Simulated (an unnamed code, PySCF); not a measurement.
# How long does CCSD(T) take for C4H6Si?

C4H6Si (SMILES C1=C[SiH2]C=C1) has 11 atoms, and is taken here as neutral and with spin multiplicity 1. A run at the CCSD(T)/def2-TZVPP level (250 basis functions) needed 55 s in the unnamed code, on 4 threads of an Intel Xeon at 2.6 GHz.

Neighbour distances: Si–C 1.86 Å, C–C 1.34 to 1.48 Å, Si–H 1.49 Å, C–H 1.08 to 1.09 Å. Single points, computed with the unnamed code. Each run used 4 threads of an Intel Xeon at 2.6 GHz.

| Method | Basis | Energy (hartree) | Correlation energy (hartree) | HOMO–LUMO gap (eV) | Dipole (D) | Wall time | Notes |
| --- | --- | --- | --- | --- | --- | --- | --- |
| LDA | def2-TZVPP (250 functions) | −442.93014 | – | 3.37 | – | 1.1 s |  |
| revPBE-D4 | def2-TZVPP (250 functions) | −445.47719 | – | 3.39 | – | 1.6 s |  |
| B97M-V | def2-TZVPP (250 functions) | −445.48572 | – | 3.68 | – | 6.0 s |  |
| r²SCAN-D4 | def2-TZVPP (250 functions) | −445.43095 | – | 3.65 | 0.68 | 3.2 s | also forces |
| HSE06-D4 | def2-TZVPP (250 functions) | −445.22792 | – | 4.51 | – | 2.5 s |  |
| PBE0-D4 | def2-TZVPP (250 functions) | −445.24432 | – | 5.29 | – | 2.1 s |  |
| r²SCAN0-D4 | def2-TZVPP (250 functions) | −445.41136 | – | 5.45 | – | 3.3 s |  |
| B2PLYP | def2-TZVPP (250 functions) | −445.28778 | – | – | – | 4.3 s | 9 frozen orbitals |
| MP2 | def2-QZVPP (478 functions) | −444.74207 | −0.79949 | – | – | 19 s | 9 frozen orbitals |
| RPA@PBE | def2-TZVPP (250 functions) | −445.13411 | −1.26122 | – | – | 3.7 s | 9 frozen orbitals |
| CCSD(T) | def2-TZVPP (250 functions) | −444.75781 | −0.83084 | – | – | 55 s | 9 frozen orbitals |

At the same numerical settings on the same kind of machine, B2PLYP/def2-TZVPP took about 4.1 times as long as LDA/def2-TZVPP, RPA@PBE/def2-TZVPP about 3.5 times and CCSD(T)/def2-TZVPP about 52 times. No ratio to LDA/def2-TZVPP is drawn for r²SCAN-D4/def2-TZVPP or MP2/def2-QZVPP, since the runs differ in settings.

Neighbour distances: Si–C 1.86 Å, C–C 1.34 to 1.48 Å, Si–H 1.49 Å, C–H 1.08 to 1.09 Å. The geometry need not be a minimum. Single points, run with the unnamed code.

| Method | Basis | Energy (hartree) | Correlation energy (hartree) | Wall time | Hardware | Notes |
| --- | --- | --- | --- | --- | --- | --- |
| PBE-D4 | def2-TZVPP (250 functions) | −445.19822 | – | 1.8 s | 4 threads, AMD EPYC 7R13 (Zen 3) |  |
| MP2 | def2-QZVPP (478 functions) | −444.74207 | −0.79949 | 8.0 s | 1 × NVIDIA H100 + 4 threads, AMD EPYC 7R13 (Zen 3) | 9 frozen orbitals |
| CCSD(T) | def2-TZVPP (250 functions) | −444.75781 | −0.83084 | 5.5 s | 1 × NVIDIA H100 + 4 threads, AMD EPYC 7R13 (Zen 3) | 9 frozen orbitals |

No ratio to PBE-D4/def2-TZVPP is drawn for MP2/def2-QZVPP or CCSD(T)/def2-TZVPP, since the runs differ in hardware or settings.

Another geometry was used too. Neighbour distances: Si–C 1.87 Å, C–C 1.35 to 1.48 Å, Si–H 1.50 Å, C–H 1.09 to 1.10 Å. NMR calculation, run with PySCF 2.14.0 (with in-house routines). Settings: pcSseg-2 (271 functions); density fitting; PBE0. Result: mean C shielding 34.0 ppm, mean H shielding 25.04 ppm, HOMO–LUMO gap 5.21 eV.

The CCSD(T)/def2-TZVPP (CPU) run was launched with `dft run in.yaml --threads 4 --pin off --events-out ev --progress --plain --max-ram 10444MiB`.

Times are wall-clock times, each measured once on a shared host, where other jobs can slow it. Other jobs may have used the GPU too. The unnamed code was a development build of December 2026, and later builds may differ in speed. Unless noted, its times include a search for a lower state from other starts. Results belong to these settings; their convergence is not shown here.
